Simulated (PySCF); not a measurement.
# GeSiNH7S at 5 levels of theory: results, times and hardware

GeSiNH7S (SMILES [SiH3][NH][GeH2][SH]) has 11 atoms, and is taken here as neutral and with spin multiplicity 1. An NMR calculation at the B3LYP/pcSseg-2 level (283 basis functions) took 63 s in PySCF, on 1 thread of an Arm Neoverse N1. Every run below took under five minutes.

Neighbour distances include: Ge–S 2.23 Å, Ge–N 1.83 Å, Si–N 1.74 Å, Ge–H 1.53 to 1.54 Å. NMR calculations, computed with PySCF 2.14.0 (with in-house routines). Settings: pcSseg-2 (283 functions); density fitting. Each one ran with 1 thread of an Arm Neoverse N1.
- OPBE: 73 s; mean H shielding 27.45 ppm, HOMO–LUMO gap 5.21 eV
- PBE: 73 s; mean H shielding 27.34 ppm, HOMO–LUMO gap 5.02 eV
- B3LYP: 63 s; mean H shielding 27.75 ppm, HOMO–LUMO gap 6.59 eV
- LC-ωPBE: 98 s; mean H shielding 27.81 ppm, HOMO–LUMO gap 11.79 eV
- PBE0: 60 s; mean H shielding 27.57 ppm, HOMO–LUMO gap 7.07 eV

On like hardware and at like settings, PBE0 took about 0.82 times as long as PBE. A ratio under one can come from fewer iterations or a quieter host.

Each time is the wall time of a single run on a host shared with other jobs, which makes it rough. Results belong to these settings; their convergence is not shown here.
